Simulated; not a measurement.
# What PBE and CCSD(T) cost for C2H6K2

C2H6K2 has 10 atoms, and is taken here as neutral and with spin multiplicity 1. A run at the CCSD(T)/def2-TZVPP level (212 basis functions) took 2.6 min, on 2 threads of an Arm Neoverse V1, building on an earlier run.

Neighbour distances: K–K 3.44 Å, K–C 2.81 to 2.86 Å, C–H 1.11 to 1.12 Å. Single points, computed with an electronic-structure code. Settings: no search from other starts; started from an earlier run. Each run used 2 threads of an Arm Neoverse V1.

| Method | Basis | Energy (hartree) | Correlation energy (hartree) | HOMO–LUMO gap (eV) | Wall time | Notes |
| --- | --- | --- | --- | --- | --- | --- |
| BLYP-D4 | def2-TZVP (164 functions) | −1279.61019 | – | 1.88 | 4.2 s |  |
| PBE-D4 | def2-TZVP (164 functions) | −1279.10449 | – | 2.02 | 3.1 s |  |
| r²SCAN-D4 | def2-TZVP (164 functions) | −1279.53215 | – | 2.72 | 6.5 s |  |
| HF | def2-TZVP (164 functions) | −1277.50208 | – | 7.37 | 1.6 s |  |
| B3LYP-D4 | def2-TZVP (164 functions) | −1279.70587 | – | 3.16 | 4.9 s |  |
| BHLYP-D4 | def2-TZVP (164 functions) | −1279.62325 | – | 4.91 | 4.7 s |  |
| LC-ωPBE | def2-TZVP (164 functions) | −1279.32126 | – | 7.27 | 4.0 s |  |
| MP2 | def2-TZVP (164 functions) | −1278.21828 | −0.71619 | – | 2.4 s | 12 frozen orbitals |
| RPA@PBE | def2-TZVP (164 functions) | −1278.64227 | −1.17152 | – | 7.0 s | 12 frozen orbitals |
| CCSD(T) | def2-TZVPP (212 functions) | −1278.31328 | −0.80915 | – | 2.6 min | 12 frozen orbitals |

No ratio to PBE-D4/def2-TZVP is drawn for the higher levels, because of different settings or a start from an earlier run.

The CCSD(T)/def2-TZVPP run was launched with `dft run in.yaml --threads 2 --pin off --events-out ev --progress --plain --max-ram 4352MiB`.

Times are wall-clock times, each measured once on a host shared with other jobs, which makes it rough. The times of the program are those of a development build of December 2026. Results belong to these settings; their convergence is not shown here.
